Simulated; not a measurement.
# How long does B3LYP take for C39H18N2S12?

C39H18N2S12 has 71 atoms, and is taken here with a charge of +1 and with spin multiplicity 2. A run at the B3LYP-D4/def2-SVP level (880 basis functions) took 19 s, on one NVIDIA H100 GPU and 4 threads of an AMD EPYC 7R13 (Zen 3), building on an earlier run. Every run below took under a minute.

Neighbour distances: C–S 1.74 to 1.78 Å, C–N 1.18 to 1.45 Å, C–C 1.40 to 1.44 Å, C–H 1.09 to 1.12 Å. Single points, computed with an electronic-structure code. Settings: def2-SVP (880 functions); unrestricted; no search from other starts; density fitting.
- PBE-D4 (started from an earlier run): 14 s on one NVIDIA H100 GPU and 5 threads of an AMD EPYC 7R13 (Zen 3); energy −6378.11737 hartree
- B3LYP-D4 (started from an earlier run): 19 s on one NVIDIA H100 GPU and 4 threads of an AMD EPYC 7R13 (Zen 3); energy −6382.27403 hartree
- PBE0-D4: 26 s on one NVIDIA H100 GPU and 5 threads of an AMD EPYC 7R13 (Zen 3); energy −6378.53141 hartree

No ratio to PBE-D4 is drawn for B3LYP-D4 or PBE0-D4, since the runs differ in hardware or settings.

The B3LYP-D4 run was launched with `dft run in.yaml --threads 4 --pin off --events-out ev --progress --plain --max-ram 66560MiB --backend cuda --devices 0, --max-vram 37GiB`.

Times are wall-clock times, each measured once on a host shared with other jobs, which makes it rough. Other jobs may have used the GPU too. The times of the program are those of a development build of December 2026. The results hold for the settings shown, and need not be converged.
